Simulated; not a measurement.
# AlBNH4: results and run times by method

AlBNH4 has 7 atoms, and is taken here as neutral and with spin multiplicity 2. A run at the CCSD(T)/def2-TZVPP level (160 basis functions) needed 43 s, on 2 threads of an Arm Neoverse V2.

Neighbour distances include: Al–B 2.13 Å, B–N 1.39 Å, Al–H 1.61 Å, N–H 1.01 Å. Single points, run with an electronic-structure code. Settings: def2-TZVPP (160 functions); unrestricted. Hardware for each run: 2 threads of an Arm Neoverse V2.

| Method | Energy (hartree) | Correlation energy (hartree) | Wall time | Notes |
| --- | --- | --- | --- | --- |
| PBE-D4 | −324.19731 | – | 2.4 s |  |
| r²SCAN-D4 | −324.36633 | – | 4.6 s |  |
| B3LYP-D4 | −324.48344 | – | 2.6 s |  |
| PBE0-D4 | −324.23014 | – | 3.1 s |  |
| ωB97M-V | −324.37947 | – | 10 s |  |
| CCSD(T) | −323.82367 | −0.42254 | 43 s | 7 frozen orbitals |

No ratio to PBE-D4 is drawn for the higher levels, because of different settings or searches for a lower state.

The CCSD(T) run was launched with `dft run in.yaml --threads 2 --pin off --events-out ev --progress --plain --max-ram 4352MiB`.

Each time is the wall time of a single run on a shared host, where other jobs can slow it. The program was a development build of December 2026, and later builds may differ in speed. Unless noted, its times include a search for a lower state from other starts. Results belong to these settings; their convergence is not shown here.
